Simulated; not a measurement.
# How long does r²SCAN take for Ta24HO59?

The system is a supercell of composition Ta24HO59 with a charge of −1 per cell. A run at the r²SCAN level (84 atoms, 1×1×1 k mesh) finished in 6.2 s, on one NVIDIA H100 GPU and 4 threads of an AMD EPYC 7R13 (Zen 3).

Cell: 84 atoms, edges of 13.272, 13.272 and 10.709 Å, angles of 90°, 90° and 50.9°, 17.42 Å³ per atom. Single points with forces, run with an electronic-structure code. Settings: a 1×1×1 k mesh; no spin polarisation. Hardware for each run: one NVIDIA H100 GPU and 4 threads of an AMD EPYC 7R13 (Zen 3).

| Method | Basis | Gap (eV) | Largest force (eV/Å) | Wall time | Notes |
| --- | --- | --- | --- | --- | --- |
| PBEsol | PAW (an earlier set), 420 eV | none | 0.016 | 12 s | started from an earlier run |
| r²SCAN | PAW (an earlier set), 500 eV | none | 0.124 | 6.2 s |  |

No ratio is drawn from the two times, since the runs differ in settings.

Each time is the wall time of a single run on a host shared with other jobs, which makes it rough. Other jobs may have used the GPU too. The program was a development build of December 2026, and later builds may differ in speed. The 1×1×1 mesh is coarse, and a denser one would cost more. Results belong to these settings; their convergence is not shown here.
